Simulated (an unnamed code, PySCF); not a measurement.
# What CCSD(T) cost for C5H2BrNO

C5H2BrNO (SMILES C#Cc1ocnc1Br) has 10 atoms, and is taken here as neutral and with spin multiplicity 1. A run at the CCSD(T)/def2-SVP level (140 basis functions) took 30 s in the unnamed code, on 4 threads of an Arm Neoverse V2.

Neighbour distances include: C–Br 1.86 Å, C–O 1.33 to 1.36 Å, C–N 1.29 to 1.36 Å, C–C 1.20 to 1.40 Å. TDDFT calculations with polarisability, run with PySCF 2.14.0 (with in-house routines). Settings: density fitting. Each run used 1 thread of an Arm Neoverse V2.
- B97-D (aug-cc-pVDZ, 215 functions; 3 singlets; also fields on a grid): lowest singlet excitation 4.54 eV, HOMO–LUMO gap 3.68 eV
- BHandHLYP (def2-SVP, 140 functions; 1 singlet; Tamm–Dancoff): lowest singlet excitation 5.51 eV, HOMO–LUMO gap 7.45 eV
- PBE0 (def2-SVPD, 200 functions; 6 singlets and 2 triplets): lowest singlet excitation 4.97 eV, HOMO–LUMO gap 5.51 eV

No ratio to B97-D/aug-cc-pVDZ is drawn for BHandHLYP/def2-SVP or PBE0/def2-SVPD, since the runs differ in settings.

Another geometry was used too. Neighbour distances include: C–Br 1.86 Å, C–O 1.35 to 1.38 Å, C–N 1.30 to 1.36 Å, C–C 1.22 to 1.40 Å. Single points, run with the unnamed code. Hardware for each run: 4 threads of an Arm Neoverse V2.
- MP2 (def2-TZVPP, 293 functions; 16 frozen orbitals): 8.1 s; energy −2893.71467 hartree, correlation energy −1.46510 hartree
- CCSD(T) (def2-SVP, 140 functions; 16 frozen orbitals): 30 s; energy −2892.83734 hartree, correlation energy −1.27195 hartree

No cost ratio is given, since the runs differ in settings.

Neighbour distances include: C–Br 1.86 Å, C–O 1.33 to 1.36 Å, C–N 1.29 to 1.36 Å, C–C 1.20 to 1.40 Å. Single point, run with the unnamed code. Settings: def2-SVP (140 functions); no search from other starts. r²SCAN-D4 took 1.9 s on 4 threads of an Arm Neoverse V2. Result: energy −2895.03715 hartree.

The CCSD(T)/def2-SVP run was launched with `dft run input.yaml --threads 4 --pin off --max-ram 7830MiB --events-out events.jsonl --progress --plain --runs-dir runs`.

Times are wall-clock times, each measured once on a shared host, where other jobs can slow it. The unnamed code was a development build of December 2026, and later builds may differ in speed. Unless noted, its times include a search for a lower state from other starts. Results belong to these settings; their convergence is not shown here.
